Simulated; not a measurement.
# Timings for CH6BOSi: HF and B3LYP5

CH6BOSi (SMILES C[B]O[SiH3]) has 10 atoms, and is taken here as neutral and with spin multiplicity 4, which need not be its ground state. A run at the B3LYP5/def2-TZVPD level (211 basis functions) needed 47 s, on 4 threads of an Arm Neoverse N1.

Neighbour distances include: Si–O 1.67 Å, B–O 1.34 Å, B–C 1.56 Å, Si–H 1.48 Å. Single points, run with an electronic-structure code. Settings: unrestricted. Hardware for each run: 4 threads of an Arm Neoverse N1.

| Method | Basis | Energy (hartree) | Dipole (D) | Wall time | Notes |
| --- | --- | --- | --- | --- | --- |
| HF | cc-pVTZ (208 functions) | −429.68840 | – | 27 s | density fitting |
| B3LYP5 | def2-TZVPD (211 functions) | −430.98094 | 1.92 | 47 s | also forces |

No cost ratio is given, since the runs differ in settings.

The B3LYP5/def2-TZVPD run was launched with `dft run in.yaml --threads 4 --pin off --events-out ev --progress --plain --max-ram 10444MiB`.

Times are wall-clock times, each measured once on a host shared with other jobs, which makes it rough. The program was a development build of December 2026, and later builds may differ in speed. Unless noted, its times include a search for a lower state from other starts. Results belong to these settings; their convergence is not shown here.
